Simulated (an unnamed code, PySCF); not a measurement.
# What PBE and CCSD(T) cost for CH4BNO

CH4BNO (SMILES BC(=N)O) has 8 atoms, and is taken here as neutral and with spin multiplicity 1. A run at the CCSD(T)/def2-TZVPP level (180 basis functions) took 7.0 min in the unnamed code, on 2 threads of an Arm Neoverse V2.

Neighbour distances include: C–O 1.32 Å, C–N 1.28 Å, B–C 1.56 Å, O–H 0.96 Å. The geometry need not be a minimum. Single points with forces, computed with the unnamed code. Settings: def2-TZVPP (180 functions). Each one ran with 2 threads of an Arm Neoverse V2.

| Method | Energy (hartree) | Correlation energy (hartree) | HOMO–LUMO gap (eV) | Dipole (D) | Wall time | Notes |
| --- | --- | --- | --- | --- | --- | --- |
| PBE-D4 | −195.13601 | – | – | 2.36 | 2.1 s |  |
| r²SCAN-D4 | −195.26126 | – | – | 2.36 | 3.7 s |  |
| PBE0-D4 | −195.14451 | – | 5.74 | 2.32 | 2.8 s |  |
| ωB97M-V | −195.29774 | – | – | 2.29 | 8.0 s |  |
| CCSD(T) | −194.98150 | −0.74877 | – | – | 7.0 min | 4 frozen orbitals |

At the same numerical settings on the same kind of machine, r²SCAN-D4 took about 1.8 times as long as PBE-D4, ωB97M-V about 3.8 times and CCSD(T) about 200 times.

Another geometry was used too. Neighbour distances include: C–O 1.40 Å, C–N 1.28 Å, B–C 1.59 Å, O–H 0.96 Å. Single point, computed with PySCF 2.14.0. Settings: 6-311++G** (116 functions), MP2 (4 frozen orbitals). Result: energy −194.80679 hartree, correlation energy −0.60065 hartree.

The CCSD(T)/def2-TZVPP run was launched with `dft run in.yaml --threads 2 --pin off --events-out ev --progress --plain --max-ram 3481MiB`.

Times are wall-clock times, each measured once on a host shared with other jobs, which makes it rough. The unnamed code was a development build of December 2026, and later builds may differ in speed. Unless noted, its times include a search for a lower state from other starts. Results belong to these settings; their convergence is not shown here.
